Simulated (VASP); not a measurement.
# What PBE and r²SCAN cost for NpP

The system is a crystal of composition NpP. A run at the r²SCAN level (2 atoms, 10×10×10 k mesh) took 16 min in VASP, with 1 MPI rank on an Intel Xeon Platinum 8375C (Ice Lake).

Cell: 2 atoms, space group F-43m, edges of 4.539 Å, angles of 60°, 33.07 Å³ per atom. Single point with populations and fields on a grid, computed with VASP 6.6.1. Settings: plane waves to 800 eV with PAW (Np, P); a 10×10×10 k mesh; spin-polarised. r²SCAN took 16 min with 1 MPI rank on an Intel Xeon Platinum 8375C (Ice Lake). Result: gap 0.63 eV, pressure −0.2 GPa, net moment 4.00 μB.

The time of r²SCAN includes a first step with PBE, which took 7.3 min.

Another cell: 2 atoms, space group F-43m, edges of 4.479 Å, angles of 60°, 31.78 Å³ per atom. Single point, computed with VASP 6.6.1. Settings: plane waves to 500 eV with PAW (Np, P); a 10×10×10 k mesh; no spin polarisation. PBE took 82 s with 1 MPI rank on an Intel Xeon Platinum 8488C (Sapphire Rapids). Result: no gap, pressure −5.2 GPa.

A busy host probably lengthened the run of PBE.

Each step of the r²SCAN run was launched with `mpirun -np 1 vasp_std > vasp.out`.

Each time is the wall time of a single run on a shared host, where other jobs can slow it. Gaps are read on the k mesh, which can miss the band edges. Some runs may not have reached the lowest state. The results hold for the settings shown, and need not be converged.
